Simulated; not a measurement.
# C5H4F6 at 11 levels of theory: results, times and hardware

C5H4F6 (SMILES FC1CC(F)(F)C(F)C1(F)F) has 15 atoms, and is taken here as neutral and with spin multiplicity 1. A run at the CCSD(T)/def2-TZVPP level (397 basis functions) finished in 45 s, on one NVIDIA H100 GPU and 4 threads of an AMD EPYC 7R13 (Zen 3). Every run below took under a minute.

Neighbour distances: C–F 1.34 to 1.38 Å, C–C 1.52 to 1.54 Å, C–H 1.09 Å. Single points, computed with an electronic-structure code. Hardware for each run: one NVIDIA H100 GPU and 4 threads of an AMD EPYC 7R13 (Zen 3).

| Method | Basis | Energy (hartree) | Correlation energy (hartree) | HOMO–LUMO gap (eV) | Dipole (D) | Wall time | Notes |
| --- | --- | --- | --- | --- | --- | --- | --- |
| LDA | def2-TZVPP (397 functions) | −786.80662 | – | 6.74 | – | 4.2 s |  |
| revPBE-D4 | def2-TZVPP (397 functions) | −792.10942 | – | 6.88 | – | 6.5 s |  |
| B97M-V | def2-TZVPP (397 functions) | −792.12714 | – | 7.72 | – | 7.0 s |  |
| r²SCAN-D4 | def2-TZVPP (397 functions) | −791.98812 | – | 7.55 | 2.59 | 6.5 s | also forces |
| HSE06-D4 | def2-TZVPP (397 functions) | −791.52047 | – | 8.84 | – | 4.8 s |  |
| PBE0-D4 | def2-TZVPP (397 functions) | −791.55548 | – | 9.63 | – | 6.5 s |  |
| r²SCAN0-D4 | def2-TZVPP (397 functions) | −791.88797 | – | 10.08 | – | 9.0 s |  |
| PBE-QIDH | def2-TZVPP (397 functions) | −791.44319 | – | – | – | 9.0 s | 11 frozen orbitals |
| MP2 | def2-QZVPP (747 functions) | −791.14692 | −2.48091 | – | – | 10 s | 11 frozen orbitals |
| RPA@PBE | def2-TZVPP (397 functions) | −791.96874 | −3.46916 | – | – | 9.0 s | 11 frozen orbitals |
| CCSD(T) | def2-TZVPP (397 functions) | −791.02479 | −2.39182 | – | – | 45 s | 11 frozen orbitals |

No ratio to LDA/def2-TZVPP is drawn for the higher levels, because of different settings or a GPU on a shared host.

The CCSD(T)/def2-TZVPP run was launched with `dft run in.yaml --threads 4 --pin off --events-out ev --progress --plain --max-ram 66560MiB --backend cuda --devices 0, --max-vram 37GiB`.

Each time is the wall time of a single run on a shared host, where other jobs can slow it. Other jobs may have used the GPU too. The times of the program are those of a development build of December 2026. Unless noted, its times include a search for a lower state from other starts. The results hold for the settings shown, and need not be converged.
